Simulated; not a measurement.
# What PBE and PBE0 cost for Au3H3

Au3H3 has 6 atoms, and is taken here with a charge of −1 and with spin multiplicity 2. A run at the PBE0-D4/def2-TZVPD level (156 basis functions) finished in 9.0 s, on 2 threads of an Arm Neoverse V2, building on an earlier run. Every run below took under a minute.

Neighbour distances: Au–Au 2.68 Å, Au–H 1.57 Å. Single points, computed with an electronic-structure code. Settings: def2-TZVPD (156 functions); unrestricted; no search from other starts; core potential; started from an earlier run. Each run used 2 threads of an Arm Neoverse V2.
- PBE-D4: 7.0 s; energy −409.24102 hartree
- r²SCAN-D4: 16 s; energy −409.29348 hartree
- PBE0-D4: 9.0 s; energy −409.08748 hartree

No ratio to PBE-D4 is drawn for r²SCAN-D4 or PBE0-D4, because of a start from an earlier run. The highest filled level lies above zero in at least one run, where the extra charge is then held only by the finite basis.

The PBE0-D4 run was launched with `dft run in.yaml --threads 2 --pin off --events-out ev --progress --plain --max-ram 4352MiB`.

Times are wall-clock times, each measured once on a host shared with other jobs, which makes it rough. The program was a development build of December 2026, and later builds may differ in speed. The results hold for the settings shown, and need not be converged.
